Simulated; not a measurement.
# C2H7FHfO2Se at 11 levels of theory: results, times and hardware

C2H7FHfO2Se (SMILES C[O][Hf]([F])([SeH])[O]C) has 14 atoms, and is taken here as neutral and with spin multiplicity 1. A run at the CCSD(T)/def2-TZVPP level (357 basis functions) needed 18 s, on one NVIDIA H100 GPU and 2 threads of an AMD EPYC 7R13 (Zen 3). Every run below took under a minute.

Neighbour distances include: Hf–Se 2.61 Å, Hf–F 1.92 Å, Hf–O 1.90 Å, C–O 1.39 Å. Single points, computed with an electronic-structure code. Settings: def2-TZVPP (357 functions); core potential. Each one ran with one NVIDIA H100 GPU and 2 threads of an AMD EPYC 7R13 (Zen 3).

| Method | Energy (hartree) | Correlation energy (hartree) | HOMO–LUMO gap (eV) | Dipole (D) | Wall time | Notes |
| --- | --- | --- | --- | --- | --- | --- |
| BLYP-D4 | −2780.65924 | – | 4.40 | – | 3.8 s |  |
| revPBE-D4 | −2780.46019 | – | 4.49 | – | 3.3 s |  |
| B97M-V | −2780.18259 | – | 4.98 | – | 4.2 s |  |
| r²SCAN-D4 | −2780.54808 | – | 4.97 | 3.59 | 4.1 s | also forces |
| HSE06-D4 | −2780.03506 | – | 5.68 | – | 4.4 s |  |
| PBE0-D4 | −2780.04941 | – | 6.45 | – | 3.1 s |  |
| r²SCANh-D4 | −2780.50774 | – | 5.69 | – | 3.7 s |  |
| PBE-QIDH | −2779.60447 | – | – | – | 3.8 s | 14 frozen orbitals |
| MP2 | −2778.06154 | −1.34828 | – | – | 4.9 s | 23 frozen orbitals; also forces |
| RPA@PBE | −2779.17266 | −2.56990 | – | – | 5.0 s | 14 frozen orbitals |
| CCSD(T) | −2778.47138 | −1.75812 | – | – | 18 s | 14 frozen orbitals |

No ratio to BLYP-D4 is drawn for the higher levels, because of different settings or a GPU on a shared host.

The CCSD(T) run was launched with `dft run in.yaml --threads 2 --pin off --events-out ev --progress --plain --max-ram 22528MiB --backend cuda --devices 0, --max-vram 18GiB`.

Each time is the wall time of a single run on a shared host, where other jobs can slow it. Other jobs may have used the GPU too. The program was a development build of December 2026, and later builds may differ in speed. Unless noted, its times include a search for a lower state from other starts. Results belong to these settings; their convergence is not shown here.
